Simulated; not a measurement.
# Li2Al: results and run times by method

Li2Al has 3 atoms, and is taken here with a charge of +1 and with spin multiplicity 5, which need not be its ground state. A run at the CCSD(T)/def2-TZVPP level (80 basis functions) finished in 0.85 s, on 4 threads of an Arm Neoverse V1, building on an earlier run. Every run below took under ten seconds.

Neighbour distances: Li–Al 2.83 Å. Single points, computed with an electronic-structure code. Settings: unrestricted; no search from other starts. Each run used 4 threads of an Arm Neoverse V1.

| Method | Basis | Energy (hartree) | Correlation energy (hartree) | Wall time | Notes |
| --- | --- | --- | --- | --- | --- |
| LDA | def2-TZVP (65 functions) | −255.76434 | – | 0.30 s | started from an earlier run |
| PBE-D4 | def2-TZVP (65 functions) | −256.91487 | – | 0.55 s | started from an earlier run |
| r²SCAN-D4 | def2-TZVP (65 functions) | −257.07797 | – | 1.4 s | started from an earlier run |
| HF | STO-3G (19 functions) | −253.39117 | – | 0.10 s |  |
| r²SCANh-D4 | def2-TZVP (65 functions) | −257.07509 | – | 1.4 s | started from an earlier run |
| ωB97M-V | def2-TZVP (65 functions) | −257.04496 | – | 1.8 s | started from an earlier run |
| ωB97X-V | def2-TZVP (65 functions) | −257.03169 | – | 1.7 s | started from an earlier run |
| MP2 | def2-TZVP (65 functions) | −256.61972 | −0.07942 | 0.20 s | 5 frozen orbitals; started from an earlier run |
| RPA@PBE | def2-TZVP (65 functions) | −256.74011 | −0.21319 | 0.65 s | 5 frozen orbitals; started from an earlier run |
| CCSD(T) | def2-TZVPP (80 functions) | −256.63982 | −0.09799 | 0.85 s | 5 frozen orbitals; started from an earlier run |

No ratio to PBE-D4/def2-TZVP is drawn for the higher levels, because of different settings or a start from an earlier run.

The CCSD(T)/def2-TZVPP run was launched with `dft run in.yaml --threads 4 --pin off --events-out ev --progress --plain --max-ram 3916MiB`.

Each time is the wall time of a single run on a shared host, where other jobs can slow it. The times of the program are those of a development build of December 2026. Results belong to these settings; their convergence is not shown here.
